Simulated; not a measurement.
# Timings for Mo30InS64: r²SCAN and HSE06

The system is a supercell of composition Mo30InS64 with a charge of −4 per cell. A run at the HSE06 level (95 atoms, 1×1×1 shifted k mesh) needed 2.7 min, on one NVIDIA H100 GPU and 4 threads of an AMD EPYC 7R13 (Zen 3).

Cell: 95 atoms, edges of 12.489, 12.489 and 12.083 Å, angles of 90°, 90° and 120°, 17.18 Å³ per atom. Single points with forces, computed with an electronic-structure code. Settings: a 1×1×1 shifted k mesh; spin-polarised; total moment held. Each one ran with one NVIDIA H100 GPU and 4 threads of an AMD EPYC 7R13 (Zen 3).

| Method | Basis | Gap (eV) | Largest force (eV/Å) | Net moment (μB) | Wall time |
| --- | --- | --- | --- | --- | --- |
| r²SCAN | PAW (an earlier set), 500 eV | 0.37 | 0.256 | 1.00 | 21 s |
| HSE06 | PAW (an earlier set), 420 eV | – | 0.649 | – | 2.7 min |

No ratio is drawn from the two times, since the runs differ in settings. At one k point in this cell, the results of HSE06 may be off.

Times are wall-clock times, each measured once on a host shared with other jobs, which makes it rough. Other jobs may have used the GPU too. The program was a development build of December 2026, and later builds may differ in speed. With spin, its times can include a search for a lower state. Gaps lie between the cell's highest filled and lowest empty level on the k mesh. Results belong to these settings; their convergence is not shown here.
